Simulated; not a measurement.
What PBE and r²SCAN cost for TiRu6

The system is a crystal of composition TiRu6. A run at the r²SCAN level (14 atoms, 6×6×8 k mesh) needed 3.5 min, on 1 thread of an Intel Xeon at 2.5 GHz (Skylake/Cascade Lake). Every run below took under ten minutes.

Cell: 14 atoms, space group P6_3/m, edges of 7.232, 7.232 and 4.343 Å, angles of 90°, 90° and 120°, 14.05 Å³ per atom. Single points with forces and stress, run with an electronic-structure code. Settings: a 6×6×8 k mesh; no spin polarisation. Each run used 1 thread of an Intel Xeon at 2.5 GHz (Skylake/Cascade Lake).

Method  Basis        Gap (eV)  Pressure (GPa)  Largest force (eV/Å)  Wall time  Notes
PBE     PAW, 420 eV  none      0.0             0.001                 8.1 min    also bands on a path, DOS, populations and fields on a grid
r²SCAN  PAW, 500 eV  none      −5.5            0.068                 3.5 min

No ratio is drawn from the two times, since the runs differ in settings.

The r²SCAN run was launched with:
    dft run input.yaml --threads 1 --pin off --max-ram 2560MiB --backend cpu --events-out ev --progress --plain --runs-dir out

Times are wall-clock times, each measured once on a shared host, where other jobs can slow it. The times of the program are those of a development build of December 2026. The results hold for the settings shown, and need not be converged.
